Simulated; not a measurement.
Na3Sb at 3 levels of theory: results, times and hardware

Na3Sb has 4 atoms, and is taken here with a charge of −1 and with spin multiplicity 2. A run at the PBE0-D4/def2-TZVPD level (161 basis functions) finished in 6.5 s, on 4 threads of an Arm Neoverse V2, building on an earlier run. Every run below took under a minute.

Neighbour distances: Na–Sb 2.84 Å, Na–Na 4.01 Å. Single points, computed with an electronic-structure code. Settings: def2-TZVPD (161 functions); unrestricted; no search from other starts; core potential; started from an earlier run. Hardware for each run: 4 threads of an Arm Neoverse V2.

Method     Energy (hartree)  Wall time
PBE-D4     −726.87301        3.5 s
r²SCAN-D4  −727.21861        10 s
PBE0-D4    −726.91999        6.5 s

No ratio to PBE-D4 is drawn for r²SCAN-D4 or PBE0-D4, because of a start from an earlier run. The highest filled level lies above zero in at least one run, where the extra charge is then held only by the finite basis.

The PBE0-D4 run was launched with:
    dft run in.yaml --threads 4 --pin off --events-out ev --progress --plain --max-ram 3916MiB

Times are wall-clock times, each measured once on a host shared with other jobs, which makes it rough. The times of the program are those of a development build of December 2026. The results hold for the settings shown, and need not be converged.
